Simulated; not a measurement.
How long does r²SCAN take for WSi4?

The system is a crystal of composition WSi4. A run at the r²SCAN level (10 atoms, 6×6×6 k mesh) took 34 s, on 1 thread of an Arm Neoverse V2.

Cell: 10 atoms, space group Ccce, edges of 4.924, 4.924 and 6.238 Å, angles of 90°, 90° and 100.4°, 14.88 Å³ per atom. Single points with forces and stress, run with an electronic-structure code. Settings: no spin polarisation. Hardware for each run: 1 thread of an Arm Neoverse V2.

Method  Basis        k mesh  Gap (eV)  Pressure (GPa)  Largest force (eV/Å)  Wall time
PBE     PAW, 420 eV  4×4×4   none      0.0             0.018                 6.0 s
r²SCAN  PAW, 500 eV  6×6×6   none      −2.7            0.112                 34 s

No ratio is drawn from the two times, since the runs differ in settings.

The r²SCAN run was launched with:
    dft run input.yaml --threads 1 --pin off --max-ram 2560MiB --backend cpu --events-out ev --progress --plain --runs-dir out

Times are wall-clock times, each measured once on a host shared with other jobs, which makes it rough. The times of the program are those of a development build of December 2026. The results hold for the settings shown, and need not be converged.
